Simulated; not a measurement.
What BLYP and r²SCAN cost for Hf2AlSi

The system is a crystal of composition Hf2AlSi. A relaxation at fixed volume at the r²SCAN+rVV10 level (4 atoms, 8×8×8 k mesh) needed 66 s, on 4 threads of an Arm Neoverse V2.

Starting cell: 4 atoms, space group Amm2, edges of 3.832, 5.402 and 5.402 Å, angles of 40.7°, 90° and 90°, 18.24 Å³ per atom. Relaxations at fixed volume, run with an electronic-structure code. Settings: an 8×8×8 k mesh; no spin polarisation. Each run used 4 threads of an Arm Neoverse V2.

Method        Basis        Gap (eV)  Wall time
BLYP-D3(BJ)   PAW, 420 eV  none      37 s
revPBE-D4     PAW, 420 eV  none      26 s
r²SCAN+rVV10  PAW, 500 eV  none      66 s

No ratio to BLYP-D3(BJ) is drawn for r²SCAN+rVV10, since the runs differ in settings.

The r²SCAN+rVV10 run was launched with:
    dft run input.yaml --threads 4 --pin off --max-ram 8192MiB --backend cpu --events-out ev --progress --plain --runs-dir out

Times are wall-clock times, each measured once on a host shared with other jobs, which makes it rough. The times of the program are those of a development build of December 2026. Results belong to these settings; their convergence is not shown here.
